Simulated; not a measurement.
# C5H7FO3 at 3 levels of theory: results, times and hardware

C5H7FO3 (SMILES CC1(F)COC(=O)CO1) has 16 atoms, and is taken here as neutral and with spin multiplicity 1. A run at the CCSD(T)/def2-SVP level (161 basis functions) finished in 83 s, on 4 threads of an Arm Neoverse V1. Every run below took under five minutes.

Neighbour distances: C–F 1.40 Å, C–O 1.20 to 1.43 Å, C–C 1.51 to 1.52 Å, C–H 1.10 Å. Single points, run with an electronic-structure code. Hardware for each run: 4 threads of an Arm Neoverse V1.

| Method | Basis | Energy (hartree) | Correlation energy (hartree) | Wall time | Notes |
| --- | --- | --- | --- | --- | --- |
| MP2 | def2-TZVPP (377 functions) | −519.41629 | −1.75620 | 16 s | 9 frozen orbitals |
| CCSD(T) | def2-SVP (161 functions) | −518.53862 | −1.49188 | 83 s | 9 frozen orbitals |

No cost ratio is given, since the runs differ in settings.

Another geometry was used too. Neighbour distances: C–F 1.41 Å, C–O 1.20 to 1.42 Å, C–C 1.52 to 1.54 Å, C–H 1.09 to 1.10 Å. Single point, computed with an electronic-structure code. Settings: def2-SVP (161 functions); no search from other starts. r²SCAN-D4 took 2.8 s on 4 threads of an Arm Neoverse V1. Result: energy −519.60777 hartree.

The CCSD(T)/def2-SVP run was launched with `dft run input.yaml --threads 4 --pin off --max-ram 7830MiB --events-out events.jsonl --progress --plain --runs-dir runs`.

Each time is the wall time of a single run on a host shared with other jobs, which makes it rough. The times of the program are those of a development build of December 2026. Unless noted, its times include a search for a lower state from other starts. The results hold for the settings shown, and need not be converged.
